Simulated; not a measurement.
CHClSi2: results and run times by method

CHClSi2 (SMILES Cl[Si]1=[Si]=C1) has 5 atoms, and is taken here as neutral and with spin multiplicity 1. A run at the CCSD(T)/def2-TZVPP level (171 basis functions) needed 24 s, on 2 threads of an Arm Neoverse V1.

Neighbour distances: Si–Cl 2.04 Å, Si–Si 2.25 Å, Si–C 1.72 to 1.84 Å, C–H 1.08 Å. Single points, computed with an electronic-structure code. Settings: def2-TZVPP (171 functions). Each run used 2 threads of an Arm Neoverse V1.

Method     Energy (hartree)  Correlation energy (hartree)  HOMO–LUMO gap (eV)  Wall time  Notes
PBE-D4     −1077.37540       –                             –                   1.9 s
r²SCAN-D4  −1077.78994       –                             –                   4.2 s
B3LYP-D4   −1077.95627       –                             –                   2.5 s
PBE0-D4    −1077.46000       –                             4.37                2.8 s
ωB97M-V    −1077.82684       –                             –                   8.5 s
CCSD(T)    −1076.42516       −0.61781                      –                   24 s       16 frozen orbitals

On like hardware and at like settings, r²SCAN-D4 took about 2.2 times as long as PBE-D4, ωB97M-V about 4.5 times and CCSD(T) about 13 times.

The CCSD(T) run was launched with:
    dft run in.yaml --threads 2 --pin off --events-out ev --progress --plain --max-ram 4352MiB

Times are wall-clock times, each measured once on a shared host, where other jobs can slow it. The times of the program are those of a development build of December 2026. Unless noted, its times include a search for a lower state from other starts. Results belong to these settings; their convergence is not shown here.
